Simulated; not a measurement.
# Timings for C16H10O4: PBE and PBE0

C16H10O4 has 30 atoms, and is taken here with a charge of +1 and with spin multiplicity 2. A run at the PBE0-D4/def2-TZVP level (680 basis functions) needed 12 s, on one NVIDIA H100 GPU and 2 threads of an AMD EPYC 7R13 (Zen 3).

Neighbour distances: C–O 1.36 Å, C–C 1.37 to 1.43 Å, C–H 1.09 Å. Single points, run with an electronic-structure code. Settings: def2-TZVP (680 functions); unrestricted; no search from other starts; density fitting. Each run used one NVIDIA H100 GPU and 2 threads of an AMD EPYC 7R13 (Zen 3).
- PBE-D4 (started from an earlier run): 5.5 s; energy −915.63503 hartree
- PBE0-D4: 12 s; energy −915.64957 hartree

No cost ratio is given, since the runs differ in settings.

The PBE0-D4 run was launched with `dft run in.yaml --threads 2 --pin off --events-out ev --progress --plain --max-ram 32768MiB --backend cuda --devices 0, --max-vram 18GiB`.

Times are wall-clock times, each measured once on a shared host, where other jobs can slow it. Other jobs may have used the GPU too. The times of the program are those of a development build of December 2026. Results belong to these settings; their convergence is not shown here.
